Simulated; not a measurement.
# What PBE and r²SCAN cost for RbLuW2O8

The system is a crystal of composition RbLuW2O8. A relaxation of cell and atoms at the r²SCAN level (12 atoms, 6×6×4 k mesh) took 70 s, on 8 threads of an Arm Neoverse N1. Every run below took under five minutes.

Starting cell: 12 atoms, space group P-3m1, edges of 6.070, 6.070 and 8.042 Å, angles of 90°, 90° and 120°, 21.39 Å³ per atom. Relaxations of cell and atoms, run with an electronic-structure code. Settings: a 6×6×4 k mesh; no spin polarisation.
- PBE+U (plane waves to 420 eV with PAW; U = 5.5 eV on O): 31 s on 8 threads of an Intel Xeon Platinum 8175M (Skylake); relaxed volume 21.02 Å³/atom, gap 5.24 eV
- r²SCAN (plane waves to 500 eV with PAW): 70 s on 8 threads of an Arm Neoverse N1; relaxed volume 19.44 Å³/atom, gap 5.13 eV

No ratio is drawn from the two times, since the runs differ in hardware and settings.

The r²SCAN run was launched with `dft run input.yaml --threads 8 --pin off --max-ram 14336MiB --backend cpu --events-out ev --progress --plain --runs-dir out`.

Times are wall-clock times, each measured once on a host shared with other jobs, which makes it rough. The times of the program are those of a development build of December 2026. Gaps are read on the k mesh, which can miss the band edges. Results belong to these settings; their convergence is not shown here.
